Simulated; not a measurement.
# How long does CCSD(T) take for C5H4ClFN2?

C5H4ClFN2 (SMILES C=Cc1[nH]c(Cl)nc1F) has 13 atoms, and is taken here as neutral and with spin multiplicity 1. A run at the CCSD(T)/def2-SVP level (150 basis functions) finished in 52 s, on 4 threads of an Arm Neoverse V1.

Neighbour distances include: C–Cl 1.72 Å, C–F 1.33 Å, C–N 1.32 to 1.40 Å, C–C 1.35 to 1.44 Å. Single points, run with an electronic-structure code. Hardware for each run: 4 threads of an Arm Neoverse V1.
- MP2 (def2-TZVPP, 346 functions; 13 frozen orbitals): 14 s; energy −861.24925 hartree, correlation energy −1.62012 hartree
- CCSD(T) (def2-SVP, 150 functions; 13 frozen orbitals): 52 s; energy −860.39185 hartree, correlation energy −1.38303 hartree

No cost ratio is given, since the runs differ in settings.

Another geometry was used too. Neighbour distances include: C–Cl 1.69 Å, C–F 1.33 Å, C–N 1.31 to 1.38 Å, C–C 1.33 to 1.44 Å. Single point, computed with an electronic-structure code. Settings: def2-SVP (150 functions); no search from other starts. r²SCAN-D4 took 2.3 s on 4 threads of an Arm Neoverse V1. Result: energy −861.77700 hartree.

The CCSD(T)/def2-SVP run was launched with `dft run input.yaml --threads 4 --pin off --max-ram 7830MiB --events-out events.jsonl --progress --plain --runs-dir runs`.

Times are wall-clock times, each measured once on a shared host, where other jobs can slow it. The program was a development build of December 2026, and later builds may differ in speed. Unless noted, its times include a search for a lower state from other starts. The results hold for the settings shown, and need not be converged.
